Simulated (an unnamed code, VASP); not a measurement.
# How long does r²SCAN take for MgTi2N3?

The system is a crystal of composition MgTi2N3. A run at the r²SCAN level (6 atoms, 14×14×14 k mesh) took 2.0 h in VASP, with 1 MPI rank on an Intel Xeon.

Starting cell: 6 atoms, space group I4/mmm, edges of 7.015 Å, angles of 154.2°, 154.2° and 36.8°, 10.89 Å³ per atom. Relaxation of cell and atoms, run with the unnamed code. Further output: populations. Settings: plane waves to 420 eV with PAW; a 7×7×7 k mesh; spin-polarised; PBE. Result: relaxed volume 9.68 Å³/atom, no gap.

Another cell: 6 atoms, space group I4/mmm, edges of 6.709 Å, angles of 154°, 154° and 37.1°, 9.68 Å³ per atom. Single point with forces, stress and fields on a grid, computed with VASP 6.6.1. Settings: plane waves to 660 eV with PAW (Mg, N, Ti_sv); a 14×14×14 k mesh; no spin polarisation. r²SCAN took 2.0 h with 1 MPI rank on an Intel Xeon. Result: no gap, pressure −3.0 GPa, largest force 0.098 eV/Å.

The time of r²SCAN includes a first step with PBE, which took 29 min.

Each step of the r²SCAN run was launched with `mpirun -np 1 vasp_std > vasp.out`.

Each time is the wall time of a single run on a host shared with other jobs, which makes it rough. The unnamed code was a development build of December 2026. Some runs may not have reached the lowest state. Results belong to these settings; their convergence is not shown here.
